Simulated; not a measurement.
# How long does MRCISD+Q take for C2Si?

C2Si has 3 atoms, and is taken here as neutral and with spin multiplicity 3, which need not be its ground state. A run at the MRCISD+Q(10,10)/cc-pVDZ level (46 basis functions) took 82 s, on 1 thread of an Arm Neoverse V1.

Neighbour distances: Si–C 1.73 to 1.77 Å. Single points, run with an electronic-structure code.

| Method | Basis | Energy (hartree) | Correlation energy (hartree) | Wall time | Hardware | Notes |
| --- | --- | --- | --- | --- | --- | --- |
| PBE | cc-pVTZ (94 functions) | −365.09374 | – | 25 s | 1 × NVIDIA H100 + 2 threads, AMD EPYC 7R13 (Zen 3) | unrestricted |
| r²SCAN | cc-pVTZ (94 functions) | −365.27034 | – | 14 s | 1 × NVIDIA H100 + 2 threads, AMD EPYC 7R13 (Zen 3) | unrestricted |
| HF | cc-pVTZ (94 functions) | −364.38330 | – | 8.5 s | 1 thread, AMD EPYC 7R13 (Zen 3) | unrestricted |
| B3LYP | cc-pVTZ (94 functions) | −365.34911 | – | 16 s | 1 × NVIDIA H100 + 2 threads, AMD EPYC 7R13 (Zen 3) | unrestricted |
| PBE0 | cc-pVTZ (94 functions) | −365.10904 | – | 8.5 s | 1 × NVIDIA H100 + 2 threads, AMD EPYC 7R13 (Zen 3) | unrestricted |
| ωB97M-V | cc-pVTZ (94 functions) | −365.27135 | – | 23 s | 1 × NVIDIA H100 + 2 threads, AMD EPYC 7R13 (Zen 3) | unrestricted |
| B2PLYP | cc-pVTZ (94 functions) | −365.13380 | – | 48 s | 1 × NVIDIA H100 + 2 threads, AMD EPYC 7R13 (Zen 3) | 7 frozen orbitals; unrestricted |
| RPA@PBE | cc-pVTZ (94 functions) | −364.90442 | −0.65330 | 33 s | 1 × NVIDIA H100 + 2 threads, AMD EPYC 7R13 (Zen 3) | 7 frozen orbitals; unrestricted |
| MRCISD+Q(10,10) | cc-pVDZ (46 functions) | −364.64404 | – | 82 s | 1 thread, Arm Neoverse V1 | frozen core; restricted open-shell |

No ratio to PBE/cc-pVTZ is drawn for the higher levels, because of different hardware or settings or searches for a lower state. ⟨S²⟩ of the unrestricted determinant reaches 3.84, against 2.00 for a pure spin state.

The MRCISD+Q(10,10)/cc-pVDZ run was launched with `dft run in.yaml --threads 1 --pin off --events-out ev --progress --plain --max-ram 2393MiB`.

Times are wall-clock times, each measured once on a host shared with other jobs, which makes it rough. Other jobs may have used the GPU too. The program was a development build of December 2026, and later builds may differ in speed. Unless noted, its times include a search for a lower state from other starts. The results hold for the settings shown, and need not be converged.
